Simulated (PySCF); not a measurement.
# The cost of calculations on C4H4OP

C4H4OP (SMILES [PH-]c1ccoc1) has 10 atoms, and is taken here with a charge of −1 and with spin multiplicity 1. An NMR calculation at the PBE0/pcSseg-1 level (129 basis functions) finished in 8.7 s in PySCF, on 1 thread of an Arm Neoverse V1.

Neighbour distances include: C–P 1.81 Å, C–O 1.34 to 1.38 Å, C–C 1.36 to 1.45 Å, P–H 1.44 Å. NMR calculations, run with PySCF 2.14.0 (with in-house routines). Settings: density fitting. Each one ran with 1 thread of an Arm Neoverse V1.
- PBE (pcSseg-2, 279 functions): 48 s; mean C shielding 41.0 ppm, mean H shielding 25.72 ppm, HOMO–LUMO gap 2.16 eV
- PBE0 (pcSseg-1, 129 functions; continuum solvent, chloroform): 8.7 s; mean C shielding 48.0 ppm, mean H shielding 25.81 ppm, HOMO–LUMO gap 4.54 eV

No ratio is drawn from the two times, since the runs differ in settings.

Each time is the wall time of a single run on a host shared with other jobs, which makes it rough. Results belong to these settings; their convergence is not shown here.
